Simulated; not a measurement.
What r²SCAN and PBE0 cost for CuBiP2Se6

The system is a crystal of composition CuBiP2Se6. A run at the PBE0 level (20 atoms, 6×6×2 k mesh) needed 9.6 min, on 6 threads of an Intel Xeon Platinum 8488C (Sapphire Rapids). Every run below took under ten minutes.

Cell: 20 atoms, space group P-31c, edges of 6.575, 6.575 and 13.860 Å, angles of 90°, 90° and 120°, 25.95 Å³ per atom. Single points with forces, stress, DOS, Bader charges, populations and fields on a grid, run with an electronic-structure code. Settings: a 6×6×2 k mesh; no spin polarisation. Each run used 6 threads of an Intel Xeon Platinum 8488C (Sapphire Rapids).

Method  Basis                         Gap (eV)  Pressure (GPa)  Largest force (eV/Å)  Wall time  Notes
r²SCAN  PAW (an earlier set), 500 eV  1.01      0.0             0.002                 1.8 min    also bands on a path
PBE0    PAW (an earlier set), 420 eV  2.39      −0.2            0.224                 9.6 min

No cost ratio is given, since the runs differ in settings.

Starting cell: 20 atoms, space group P-31c, edges of 6.541, 6.541 and 13.263 Å, angles of 90°, 90° and 120°, 24.57 Å³ per atom. Relaxation of cell and atoms, run with an electronic-structure code. Settings: plane waves to 500 eV with PAW (an earlier set); a 6×6×2 k mesh; no spin polarisation. r²SCAN took 2.2 min on 6 threads of an Intel Xeon Platinum 8488C (Sapphire Rapids). Result: relaxed volume 25.95 Å³/atom, gap 1.01 eV.

The PBE0 run was launched with:
    dft run input.yaml --threads 6 --pin off --max-ram 14336MiB --backend cpu --events-out ev --progress --plain --runs-dir out

Times are wall-clock times, each measured once on a host shared with other jobs, which makes it rough. The program was a development build of December 2026, and later builds may differ in speed. Gaps are read on the k mesh, which can miss the band edges. The results hold for the settings shown, and need not be converged.
